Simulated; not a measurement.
# C2H4ClF: results and run times by method

C2H4ClF has 8 atoms, and is taken here as neutral and with spin multiplicity 1. A run at the CCSD(T)/def2-TZVPP level (191 basis functions) needed 75 s, on 2 threads of an Arm Neoverse V1.

Neighbour distances: C–Cl 1.71 Å, C–C 1.33 Å, F–H 0.93 Å, C–H 1.08 Å. No bond of normal length joins HF and C2H3Cl, which come within 2.18 Å. Single points, computed with an electronic-structure code. Each one ran with 2 threads of an Arm Neoverse V1.

| Method | Basis | Energy (hartree) | Correlation energy (hartree) | HOMO–LUMO gap (eV) | Wall time | Notes |
| --- | --- | --- | --- | --- | --- | --- |
| BLYP-D4 | def2-TZVPP (191 functions) | −638.69088 | – | – | 2.1 s |  |
| PBE-D4 | def2-TZVPP (191 functions) | −638.34300 | – | – | 2.0 s |  |
| B97M-V | def2-TZVPP (191 functions) | −638.57055 | – | – | 9.5 s |  |
| r²SCAN-D4 | def2-TZVPP (191 functions) | −638.60626 | – | – | 4.3 s |  |
| HF | STO-3G (28 functions) | −629.64465 | – | – | 0.15 s |  |
| B3LYP-D4 | def2-TZVPP (191 functions) | −638.75728 | – | – | 3.0 s |  |
| PBE0-D4 | def2-TZVPP (191 functions) | −638.38675 | – | 7.23 | 2.9 s |  |
| ωB97M-V | def2-TZVPP (191 functions) | −638.63594 | – | – | 8.5 s |  |
| PBE-QIDH | def2-TZVPP (191 functions) | −638.27584 | – | – | 5.5 s | 8 frozen orbitals |
| MP2 | def2-QZVPP (361 functions) | −637.94072 | −0.85742 | – | 18 s | 8 frozen orbitals |
| RPA@PBE | def2-TZVPP (191 functions) | −638.28241 | −1.26174 | – | 4.8 s | 8 frozen orbitals |
| CCSD(T) | def2-TZVPP (191 functions) | −637.91911 | −0.85679 | – | 75 s | 8 frozen orbitals |

At the same numerical settings on the same kind of machine, PBE-QIDH/def2-TZVPP took about 2.8 times as long as PBE-D4/def2-TZVPP, RPA@PBE/def2-TZVPP about 2.4 times and CCSD(T)/def2-TZVPP about 37 times. No ratio to PBE-D4/def2-TZVPP is drawn for MP2/def2-QZVPP, since the runs differ in settings.

The CCSD(T)/def2-TZVPP run was launched with `dft run in.yaml --threads 2 --pin off --events-out ev --progress --plain --max-ram 4352MiB`.

Each time is the wall time of a single run on a host shared with other jobs, which makes it rough. The program was a development build of December 2026, and later builds may differ in speed. Unless noted, its times include a search for a lower state from other starts. The results hold for the settings shown, and need not be converged.
